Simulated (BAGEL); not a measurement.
# C3H4OSi at 3 levels of theory: results, times and hardware

C3H4OSi (SMILES O=CC#C[SiH3]) has 9 atoms, and is taken here as neutral and with spin multiplicity 1. A run at the B3LYP/cc-pVDZ level (94 basis functions) needed 10 s in BAGEL, on 1 thread of an Arm Neoverse V2. Every run below took under a minute.

Neighbour distances include: Si–C 1.86 Å, C–O 1.20 Å, C–C 1.21 to 1.43 Å, Si–H 1.46 Å. Single points, computed with BAGEL 1.2.2. Settings: cc-pVDZ (94 functions); density fitting with qzvpp-jkfit. Each one ran with 1 thread of an Arm Neoverse V2.

| Method | Energy (hartree) | HOMO–LUMO gap (eV) | Dipole (D) | Wall time |
| --- | --- | --- | --- | --- |
| HF | −479.66455 | 13.05 | 3.31 | 2.1 s |
| B3LYP | −481.38232 | 5.30 | 2.97 | 10 s |
| PBE0 | −481.01337 | 5.78 | 2.98 | 9.3 s |

No ratio to HF is drawn for B3LYP or PBE0, because of a very short run.

The B3LYP run was launched with `BAGEL_NUM_THREADS=1 BAGEL input.json > input.out`.

Each time is the wall time of a single run on a host shared with other jobs, which makes it rough. The results hold for the settings shown, and need not be converged.
